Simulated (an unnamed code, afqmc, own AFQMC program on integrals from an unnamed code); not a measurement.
# Timings for Ge3SiH10: PBE, CCSD(T) and more

Ge3SiH10 has 14 atoms, and is taken here with a charge of +1 and with spin multiplicity 2. A run at the CCSD(T)/def2-TZVPP level (326 basis functions) needed 47 s in the unnamed code, on one NVIDIA H100 GPU and 2 threads of an AMD EPYC 7R13 (Zen 3).

Neighbour distances: Ge–Ge 2.43 Å, Ge–Si 2.39 Å, Ge–H 1.54 Å, Si–H 1.49 to 1.50 Å. The geometry need not be a minimum. Single points, computed with the unnamed code. Settings: unrestricted.

| Method | Basis | Energy (hartree) | Correlation energy (hartree) | Wall time | Hardware | Notes |
| --- | --- | --- | --- | --- | --- | --- |
| PBE | def2-TZVP (241 functions) | −6525.07485 | – | 22 s | 2 threads, AMD EPYC 7R13 (Zen 3) |  |
| r²SCAN | def2-TZVP (241 functions) | −6526.13378 | – | 40 s | 2 threads, AMD EPYC 7R13 (Zen 3) |  |
| B3LYP | def2-TZVP (241 functions) | −6526.36066 | – | 36 s | 2 threads, AMD EPYC 7R13 (Zen 3) |  |
| PBE0 | def2-TZVP (241 functions) | −6525.27273 | – | 33 s | 2 threads, AMD EPYC 7R13 (Zen 3) |  |
| ωB97M-V | def2-TZVP (241 functions) | −6525.77373 | – | 2.5 min | 2 threads, AMD EPYC 7R13 (Zen 3) |  |
| B2PLYP | def2-TZVP (241 functions) | −6524.79711 | – | 42 s | 2 threads, AMD EPYC 7R13 (Zen 3) | 47 frozen orbitals |
| MP2 | def2-QZVPP (637 functions) | −6521.18657 | −0.49958 | 18 s | 1 × NVIDIA H100 + 2 threads, AMD EPYC 7R13 (Zen 3) | 47 frozen orbitals |
| CCSD(T) | def2-TZVPP (326 functions) | −6521.12565 | −0.57506 | 47 s | 1 × NVIDIA H100 + 2 threads, AMD EPYC 7R13 (Zen 3) | 47 frozen orbitals |

No ratio to PBE/def2-TZVP is drawn for the higher levels, because of different hardware or settings or searches for a lower state.

The geometry is the same as above. Single point, run with afqmc (an in-house AFQMC program). Settings: def2-TZVP (241 functions); unrestricted; 25 correlated electrons; integrals made beforehand. AFQMC/CISD (phaseless, with the CISD trial state; statistical error 0.56 millihartree) result: energy −6521.10205 hartree.

The CCSD(T)/def2-TZVPP run was launched with `dft run in.yaml --threads 2 --pin off --events-out ev --progress --plain --max-ram 34560MiB --backend cuda --devices 0, --max-vram 37GiB`.

Each time is the wall time of a single run on a host shared with other jobs, which makes it rough. Other jobs may have used the GPU too. The times of the unnamed code are those of a development build of December 2026. Unless noted, its times include a search for a lower state from other starts. Results belong to these settings; their convergence is not shown here.
